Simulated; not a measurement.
# CH4BrNaSi2: results and run times by method

CH4BrNaSi2 has 9 atoms, and is taken here as neutral and with spin multiplicity 1. A run at the r²SCAN-D4/def2-SVP level (117 basis functions) took 2.6 s, on 2 threads of an Arm Neoverse V2. Every run below took under ten seconds.

Neighbour distances include: Na–Br 2.60 Å, Si–Si 2.32 Å, Na–Si 2.80 Å, Si–C 1.91 to 1.95 Å. Single points, computed with an electronic-structure code. Each one ran with 2 threads of an Arm Neoverse V2.
- r²SCAN-D4 (def2-SVP, 117 functions; no search from other starts): 2.6 s; energy −3355.27502 hartree
- HF (STO-3G, 54 functions): 0.22 s; energy −3315.45200 hartree

No cost ratio is given, since the runs differ in settings.

The r²SCAN-D4/def2-SVP run was launched with `dft run input.yaml --threads 2 --pin off --max-ram 4350MiB --events-out events.jsonl --progress --plain --runs-dir runs`.

Each time is the wall time of a single run on a host shared with other jobs, which makes it rough. The times of the program are those of a development build of December 2026. Unless noted, its times include a search for a lower state from other starts. Results belong to these settings; their convergence is not shown here.
